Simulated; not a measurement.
How long does CCSD(T) take for C5H6O2?

C5H6O2 (SMILES C=CC1(C=O)CO1) has 13 atoms, and is taken here as neutral and with spin multiplicity 1. A run at the CCSD(T)/def2-SVP level (128 basis functions) finished in 50 s, on 2 threads of an Intel Xeon at 2.5 GHz (Skylake/Cascade Lake). Every run below took under a minute.

Neighbour distances: C–O 1.21 to 1.43 Å, C–C 1.34 to 1.50 Å, C–H 1.09 to 1.12 Å. Single points, computed with an electronic-structure code. Each one ran with 2 threads of an Intel Xeon at 2.5 GHz (Skylake/Cascade Lake).

Method   Basis                       Energy (hartree)  Correlation energy (hartree)  Wall time  Notes
MP2      def2-TZVPP (301 functions)  −343.87439        −1.26316                      34 s       7 frozen orbitals
CCSD(T)  def2-SVP (128 functions)    −343.32223        −1.10857                      50 s       7 frozen orbitals

No cost ratio is given, since the runs differ in settings.

Another geometry was used too. Neighbour distances: C–O 1.20 to 1.41 Å, C–C 1.32 to 1.49 Å, C–H 1.08 to 1.11 Å. Single point, run with an electronic-structure code. Settings: def2-SVP (128 functions); no search from other starts. r²SCAN-D4 took 6.3 s on 2 threads of an Intel Xeon at 2.5 GHz (Skylake/Cascade Lake). Result: energy −344.05659 hartree, HOMO–LUMO gap 4.24 eV.

The CCSD(T)/def2-SVP run was launched with:
    dft run input.yaml --threads 2 --pin off --max-ram 5220MiB --events-out events.jsonl --progress --plain --runs-dir runs

Each time is the wall time of a single run on a shared host, where other jobs can slow it. The times of the program are those of a development build of December 2026. Unless noted, its times include a search for a lower state from other starts. The results hold for the settings shown, and need not be converged.
